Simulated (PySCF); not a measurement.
# What PBE and B3LYP cost for CH7NO2Si2

CH7NO2Si2 (SMILES O=CO[SiH2]N[SiH3]) has 13 atoms, and is taken here as neutral and with spin multiplicity 1. An NMR calculation at the B3LYP/pcSseg-1 level (151 basis functions) took 13 s in PySCF, on 1 thread of an Arm Neoverse V1. Every run below took under a minute.

Neighbour distances include: Si–O 1.73 Å, Si–N 1.72 to 1.75 Å, C–O 1.20 to 1.33 Å, Si–H 1.48 to 1.50 Å. NMR calculations, computed with PySCF 2.14.0 (with in-house routines). Settings: pcSseg-1 (151 functions); density fitting. Each one ran with 1 thread of an Arm Neoverse V1.
- BP86: 20 s; mean C shielding 18.0 ppm, mean H shielding 26.47 ppm, HOMO–LUMO gap 5.27 eV
- PBE: 20 s; mean C shielding 18.4 ppm, mean H shielding 26.39 ppm, HOMO–LUMO gap 5.24 eV
- B3LYP: 13 s; mean C shielding 13.3 ppm, mean H shielding 26.78 ppm, HOMO–LUMO gap 7.36 eV
- CAM-B3LYP: 19 s; mean C shielding 13.0 ppm, mean H shielding 26.76 ppm, HOMO–LUMO gap 10.51 eV
- PBE0: 13 s; mean C shielding 18.4 ppm, mean H shielding 26.60 ppm, HOMO–LUMO gap 7.90 eV

With matching settings and hardware, PBE0 took about 0.67 times as long as PBE. A ratio under one can come from fewer iterations or a quieter host.

Times are wall-clock times, each measured once on a shared host, where other jobs can slow it. The results hold for the settings shown, and need not be converged.
